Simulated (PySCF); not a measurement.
# C7H4O2: results and run times by method

C7H4O2 (SMILES O=CC#Cc1ccco1) has 13 atoms, and is taken here as neutral and with spin multiplicity 1. An NMR calculation at the PBE0/6-31G-J level (124 basis functions) finished in 18 s in PySCF, on 1 thread of an AMD EPYC 7B13 (Zen 3). Every run below took under a minute.

Neighbour distances: C–O 1.20 to 1.36 Å, C–C 1.21 to 1.42 Å, C–H 1.07 to 1.11 Å. NMR calculations, run with PySCF 2.14.0 (with in-house routines). Settings: density fitting. Each run used 1 thread of an AMD EPYC 7B13 (Zen 3).

| Method | Basis | Mean C shielding (ppm) | Mean H shielding (ppm) | HOMO–LUMO gap (eV) | Wall time | Notes |
| --- | --- | --- | --- | --- | --- | --- |
| PBE | pcSseg-1 (173 functions) | 52.3 | 23.69 | 2.87 | 37 s | also field gradients and a triplet excitation |
| PBE0 | 6-31G-J (124 functions) | 61.3 | 24.88 | 4.80 | 18 s |  |

No cost ratio is given, since the runs differ in settings.

Times are wall-clock times, each measured once on a shared host, where other jobs can slow it. Results belong to these settings; their convergence is not shown here.
